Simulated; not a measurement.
# What r²SCAN and PBE0 cost for C4H7F3Si

C4H7F3Si (SMILES C=C[SiH2]CC(F)(F)F) has 15 atoms, and is taken here as neutral and with spin multiplicity 3, which need not be its ground state. A run at the PBE0/def2-SVPD level (229 basis functions) finished in 12 s, on 4 threads of an Arm Neoverse V1. Every run below took under a minute.

Neighbour distances include: Si–C 1.87 to 1.91 Å, C–F 1.35 Å, C–C 1.34 to 1.51 Å, Si–H 1.49 Å. Single point, computed with an electronic-structure code. Settings: def2-SVPD (229 functions); unrestricted. PBE0 took 12 s on 4 threads of an Arm Neoverse V1. Result: energy −744.50911 hartree.

Another geometry was used too. Neighbour distances include: Si–C 1.88 to 1.92 Å, C–F 1.35 Å, C–C 1.33 to 1.49 Å, Si–H 1.46 to 1.47 Å. Single point, computed with an electronic-structure code. Settings: def2-SVP (151 functions); unrestricted; no search from other starts. r²SCAN-D4 took 4.8 s on 4 threads of an Arm Neoverse V1. Result: energy −744.82297 hartree.

The PBE0/def2-SVPD run was launched with `dft run input.yaml --threads 4 --pin off --max-ram 7830MiB --events-out events.jsonl --progress --plain --runs-dir runs`.

Times are wall-clock times, each measured once on a host shared with other jobs, which makes it rough. The program was a development build of December 2026, and later builds may differ in speed. Unless noted, its times include a search for a lower state from other starts. The results hold for the settings shown, and need not be converged.
